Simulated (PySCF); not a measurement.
# C8H13F at 2 levels of theory: results, times and hardware

C8H13F (SMILES C#CC(C)CC(C)CF) has 22 atoms, and is taken here as neutral and with spin multiplicity 1. An NMR calculation at the PBE0/6-31G* level (152 basis functions) needed 18 s in PySCF, on 1 thread of an Arm Neoverse V2. Every run below took under a minute.

Neighbour distances: C–F 1.37 Å, C–C 1.20 to 1.54 Å, C–H 1.05 to 1.10 Å. NMR calculations, run with PySCF 2.14.0 (with in-house routines). Settings: density fitting. Hardware for each run: 1 thread of an Arm Neoverse V2.

| Method | Basis | Mean C shielding (ppm) | Mean H shielding (ppm) | HOMO–LUMO gap (eV) | Wall time |
| --- | --- | --- | --- | --- | --- |
| LDA | def2-SVP (191 functions) | 141.8 | 29.43 | 6.63 | 27 s |
| PBE0 | 6-31G* (152 functions) | 148.6 | 30.40 | 9.19 | 18 s |

No ratio is drawn from the two times, since the runs differ in settings.

Times are wall-clock times, each measured once on a shared host, where other jobs can slow it. Results belong to these settings; their convergence is not shown here.
